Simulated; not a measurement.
# How long does CCSD(T) take for CH9FGe2N2?

CH9FGe2N2 (SMILES C[NH][GeH2][GeH]([NH2])[F]) has 15 atoms, and is taken here as neutral and with spin multiplicity 1. A run at the CCSD(T)/def2-SVP level (165 basis functions) took 66 s, on 4 threads of an Arm Neoverse V2. Every run below took under five minutes.

Neighbour distances include: Ge–Ge 2.47 Å, Ge–F 1.78 Å, Ge–N 1.83 to 1.85 Å, C–N 1.46 Å. Single points, computed with an electronic-structure code. Each run used 4 threads of an Arm Neoverse V2.
- MP2 (def2-TZVPP, 346 functions; 22 frozen orbitals): 9.6 s; energy −4403.72376 hartree, correlation energy −1.37231 hartree
- CCSD(T) (def2-SVP, 165 functions; 22 frozen orbitals): 66 s; energy −4402.71972 hartree, correlation energy −1.20699 hartree

No ratio is drawn from the two times, since the runs differ in settings.

Another geometry was used too. Neighbour distances include: Ge–Ge 2.44 Å, Ge–F 1.82 Å, Ge–N 1.81 to 1.82 Å, C–N 1.46 Å. Single point, computed with an electronic-structure code. Settings: def2-SVP (165 functions); no search from other starts. r²SCAN-D4 took 2.2 s on 4 threads of an Arm Neoverse V2. Result: energy −4406.07279 hartree.

The CCSD(T)/def2-SVP run was launched with `dft run input.yaml --threads 4 --pin off --max-ram 7830MiB --events-out events.jsonl --progress --plain --runs-dir runs`.

Times are wall-clock times, each measured once on a host shared with other jobs, which makes it rough. The program was a development build of December 2026, and later builds may differ in speed. Unless noted, its times include a search for a lower state from other starts. Results belong to these settings; their convergence is not shown here.
